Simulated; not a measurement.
# The cost of calculations on AlSi11N15

The system is a supercell of composition AlSi11N15. A run at the HSE06 level (27 atoms, 1×1×1 shifted k mesh) took 9.2 s, on 8 threads of an Intel Xeon Platinum 8259CL (Cascade Lake), building on an earlier run. Every run below took under ten seconds.

Cell: 27 atoms, edges of 7.663, 7.663 and 5.852 Å, angles of 90°, 90° and 120°, 11.02 Å³ per atom. Single points with forces, computed with an electronic-structure code. Settings: a 1×1×1 shifted k mesh; no spin polarisation. Each one ran with 8 threads of an Intel Xeon Platinum 8259CL (Cascade Lake).
- PBE (plane waves to 550 eV with PAW (an earlier set)): 2.3 s; gap 3.13 eV, largest force 0.009 eV/Å
- r²SCAN (plane waves to 500 eV with PAW (an earlier set)): 3.0 s; gap 3.52 eV, largest force 0.313 eV/Å
- HSE06 (plane waves to 420 eV with PAW (an earlier set); started from an earlier run; also populations and analysis of states): 9.2 s; gap 4.38 eV, largest force 0.349 eV/Å

No ratio to PBE is drawn for r²SCAN or HSE06, since the runs differ in settings.

The HSE06 run was launched with `dft run input.yaml --threads 8 --pin off --max-ram 18841MiB --backend cpu --events-out ev --progress --plain --runs-dir out`.

Each time is the wall time of a single run on a shared host, where other jobs can slow it. The times of the program are those of a development build of December 2026. Gaps lie between the cell's highest filled and lowest empty level on the k mesh. The 1×1×1 mesh is coarse, and a denser one would cost more. The results hold for the settings shown, and need not be converged.
